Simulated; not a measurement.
# What PBE and CCSD(T) cost for CH5FO2Si2

CH5FO2Si2 (SMILES O=C([SiH3])O[SiH2]F) has 11 atoms, and is taken here as neutral and with spin multiplicity 1. A run at the CCSD(T)/def2-TZVPP level (278 basis functions) needed 3.6 min, on 4 threads of an AMD EPYC 7B13 (Zen 3). Every run below took under five minutes.

Neighbour distances include: Si–F 1.59 Å, Si–O 1.69 Å, Si–C 1.92 Å, C–O 1.21 to 1.34 Å. Single points, computed with an electronic-structure code. Hardware for each run: 4 threads of an AMD EPYC 7B13 (Zen 3).

| Method | Basis | Energy (hartree) | Correlation energy (hartree) | HOMO–LUMO gap (eV) | Dipole (D) | Wall time | Notes |
| --- | --- | --- | --- | --- | --- | --- | --- |
| PBE-D4 | def2-TZVPP (278 functions) | −870.04107 | – | 4.49 | 1.12 | 2.4 s | also forces |
| r²SCAN-D4 | def2-TZVPP (278 functions) | −870.45399 | – | 4.98 | 1.20 | 4.5 s | also forces |
| B3LYP-D4 | def2-TZVPP (278 functions) | −870.70083 | – | 6.59 | 1.27 | 4.9 s | also forces |
| PBE0-D4 | def2-TZVPP (278 functions) | −870.09611 | – | 7.07 | – | 3.1 s |  |
| ωB97X-V | def2-TZVPP (278 functions) | −870.45385 | – | 11.82 | – | 7.0 s |  |
| B2PLYP | def2-TZVPP (278 functions) | −870.22127 | – | – | – | 6.0 s | 14 frozen orbitals |
| MP2 | def2-QZVPP (518 functions) | −869.30557 | −1.19728 | – | – | 23 s | 14 frozen orbitals |
| CCSD(T) | def2-TZVPP (278 functions) | −869.26075 | −1.18467 | – | – | 3.6 min | 14 frozen orbitals |

With matching settings and hardware, r²SCAN-D4/def2-TZVPP took about 1.9 times as long as PBE-D4/def2-TZVPP, and B3LYP-D4/def2-TZVPP about 2.0 times. No ratio to PBE-D4/def2-TZVPP is drawn for the other higher levels, since the runs differ in settings.

The CCSD(T)/def2-TZVPP run was launched with `dft run in.yaml --threads 4 --pin off --events-out ev --progress --plain --max-ram 10444MiB`.

Times are wall-clock times, each measured once on a host shared with other jobs, which makes it rough. The program was a development build of December 2026, and later builds may differ in speed. Unless noted, its times include a search for a lower state from other starts. Results belong to these settings; their convergence is not shown here.
